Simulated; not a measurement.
# How long does CCSD(T) take for C4H6GeO2?

C4H6GeO2 has 13 atoms, and is taken here as neutral and with spin multiplicity 1. A run at the CCSD(T)/def2-SVP level (146 basis functions) finished in 45 s, on 4 threads of an Arm Neoverse V1. Every run below took under a minute.

Neighbour distances include: Ge–C 1.96 to 2.42 Å, C–O 1.21 to 1.36 Å, C–C 1.36 to 1.52 Å, Ge–H 1.55 Å. Single points, computed with an electronic-structure code. Hardware for each run: 4 threads of an Arm Neoverse V1.
- MP2 (def2-TZVPP, 318 functions; 15 frozen orbitals): 11 s; energy −2381.49563 hartree, correlation energy −1.36023 hartree
- CCSD(T) (def2-SVP, 146 functions; 15 frozen orbitals): 45 s; energy −2380.70896 hartree, correlation energy −1.19658 hartree

No cost ratio is given, since the runs differ in settings.

Another geometry was used too. Neighbour distances include: Ge–C 1.97 to 2.45 Å, C–O 1.20 to 1.33 Å, C–C 1.33 to 1.50 Å, Ge–H 1.52 Å. Single point, computed with an electronic-structure code. Settings: def2-SVP (146 functions); no search from other starts. r²SCAN-D4 took 2.2 s on 4 threads of an Arm Neoverse V1. Result: energy −2382.78420 hartree.

The CCSD(T)/def2-SVP run was launched with `dft run input.yaml --threads 4 --pin off --max-ram 7830MiB --events-out events.jsonl --progress --plain --runs-dir runs`.

Times are wall-clock times, each measured once on a host shared with other jobs, which makes it rough. The times of the program are those of a development build of December 2026. Unless noted, its times include a search for a lower state from other starts. Results belong to these settings; their convergence is not shown here.
